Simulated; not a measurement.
IrAl6: results and run times by method

IrAl6 has 7 atoms, and is taken here with a charge of +1 and with spin multiplicity 1. A run at the CCSD(T)/def2-SVP level (140 basis functions) took 26 s, on 4 threads of an Arm Neoverse V1, building on an earlier run.

Neighbour distances: Ir–Al 2.38 to 2.57 Å, Al–Al 2.61 to 2.95 Å. Single points, computed with an electronic-structure code. Settings: no search from other starts; core potential; started from an earlier run. Each one ran with 4 threads of an Arm Neoverse V1.

Method      Basis                      Energy (hartree)  Correlation energy (hartree)  HOMO–LUMO gap (eV)  Wall time  Notes
LDA         def2-TZVP (262 functions)  −1552.50609       –                             0.61                2.8 s
PBE-D4      def2-TZVP (262 functions)  −1558.15063       –                             0.63                7.0 s      also forces
r²SCAN-D4   def2-TZVP (262 functions)  −1558.74567       –                             0.72                13 s
HSE06-D4    def2-TZVP (262 functions)  −1558.14514       –                             1.10                10 s
PBE0-D4     def2-TZVP (262 functions)  −1558.17618       –                             1.79                11 s
r²SCANh-D4  def2-TZVP (262 functions)  −1558.69724       –                             1.16                17 s
MP2         def2-TZVP (262 functions)  −1555.81370       −1.06211                      –                   12 s       30 frozen orbitals
CCSD(T)     def2-SVP (140 functions)   −1555.11833       −0.89204                      –                   26 s       30 frozen orbitals

No ratio to PBE-D4/def2-TZVP is drawn for the higher levels, since the runs differ in settings.

The CCSD(T)/def2-SVP run was launched with:
    dft run in.yaml --threads 4 --pin off --events-out ev --progress --plain --max-ram 4787MiB

Times are wall-clock times, each measured once on a shared host, where other jobs can slow it. The times of the program are those of a development build of December 2026. Results belong to these settings; their convergence is not shown here.
